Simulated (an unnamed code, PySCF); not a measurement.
# C5H9NSi: results and run times by method

C5H9NSi (SMILES C#CC1CN[SiH2]C1) has 16 atoms, and is taken here as neutral and with spin multiplicity 1. A run at the CCSD(T)/def2-SVP level (147 basis functions) finished in 21 s in the unnamed code, on 4 threads of an Arm Neoverse V2.

Neighbour distances include: Si–N 1.74 Å, Si–C 1.89 Å, C–N 1.45 Å, C–C 1.21 to 1.55 Å. NMR calculations, run with PySCF 2.14.0 (with in-house routines). Settings: pcSseg-1 (171 functions); density fitting. Hardware for each run: 1 thread of an Arm Neoverse N1.

| Method | Mean C shielding (ppm) | Mean H shielding (ppm) | HOMO–LUMO gap (eV) | Notes |
| --- | --- | --- | --- | --- |
| KT3 | 132.4 | 28.76 | 5.17 |  |
| PBE0 | 130.8 | 28.65 | 7.32 | continuum solvent, chloroform; also field gradients |

Another geometry was used too. Neighbour distances include: Si–N 1.74 Å, Si–C 1.90 Å, C–N 1.46 Å, C–C 1.21 to 1.56 Å. Single points, run with the unnamed code. Hardware for each run: 4 threads of an Arm Neoverse V2.

| Method | Basis | Energy (hartree) | Correlation energy (hartree) | Wall time | Notes |
| --- | --- | --- | --- | --- | --- |
| MP2 | def2-TZVPP (354 functions) | −539.16013 | −1.13881 | 7.5 s | 11 frozen orbitals |
| CCSD(T) | def2-SVP (147 functions) | −538.67135 | −1.03174 | 21 s | 11 frozen orbitals |

No ratio is drawn from the two times, since the runs differ in settings.

Another geometry was used too. Neighbour distances include: Si–N 1.72 Å, Si–C 1.90 Å, C–N 1.45 Å, C–C 1.20 to 1.54 Å. Single point, run with the unnamed code. Settings: def2-SVP (147 functions); no search from other starts. r²SCAN-D4 took 1.6 s on 4 threads of an Arm Neoverse V2. Result: energy −539.68161 hartree.

The CCSD(T)/def2-SVP run was launched with `dft run input.yaml --threads 4 --pin off --max-ram 7830MiB --events-out events.jsonl --progress --plain --runs-dir runs`.

Times are wall-clock times, each measured once on a shared host, where other jobs can slow it. The times of the unnamed code are those of a development build of December 2026. Unless noted, its times include a search for a lower state from other starts. Results belong to these settings; their convergence is not shown here.
